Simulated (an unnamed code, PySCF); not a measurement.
# How long does CCSD(T) take for C5H9NO2?

C5H9NO2 (SMILES CNC(=O)C(C)C=O) has 17 atoms, and is taken here as neutral and with spin multiplicity 1. A run at the CCSD(T)/def2-SVP level (157 basis functions) took 69 s in the unnamed code, on 4 threads of an Arm Neoverse V1.

Neighbour distances include: C–O 1.21 to 1.22 Å, C–N 1.36 to 1.45 Å, C–C 1.52 to 1.55 Å, N–H 1.02 Å. Single points, computed with the unnamed code. Hardware for each run: 4 threads of an Arm Neoverse V1.

| Method | Basis | Energy (hartree) | Correlation energy (hartree) | Wall time | Notes |
| --- | --- | --- | --- | --- | --- |
| MP2 | def2-TZVPP (374 functions) | −400.41865 | −1.49870 | 12 s | 8 frozen orbitals |
| CCSD(T) | def2-SVP (157 functions) | −399.77805 | −1.31469 | 69 s | 8 frozen orbitals |

No cost ratio is given, since the runs differ in settings.

Another geometry was used too. Neighbour distances include: C–O 1.20 to 1.21 Å, C–N 1.34 to 1.44 Å, C–C 1.50 to 1.56 Å, N–H 1.01 Å. NMR calculation, run with PySCF 2.14.0 (with in-house routines). Settings: pcSseg-1 (181 functions); density fitting; HSE06. Result: mean C shielding 91.1 ppm, mean H shielding 28.10 ppm, HOMO–LUMO gap 5.37 eV.

Another geometry was used too. Neighbour distances include: C–O 1.21 Å, C–N 1.34 to 1.44 Å, C–C 1.50 to 1.56 Å, N–H 1.01 Å. Single point, computed with the unnamed code. Settings: def2-SVP (157 functions); no search from other starts. r²SCAN-D4 took 2.5 s on 4 threads of an Arm Neoverse V1. Result: energy −400.64071 hartree.

The CCSD(T)/def2-SVP run was launched with `dft run input.yaml --threads 4 --pin off --max-ram 7830MiB --events-out events.jsonl --progress --plain --runs-dir runs`.

Times are wall-clock times, each measured once on a shared host, where other jobs can slow it. The unnamed code was a development build of December 2026, and later builds may differ in speed. Unless noted, its times include a search for a lower state from other starts. The results hold for the settings shown, and need not be converged.
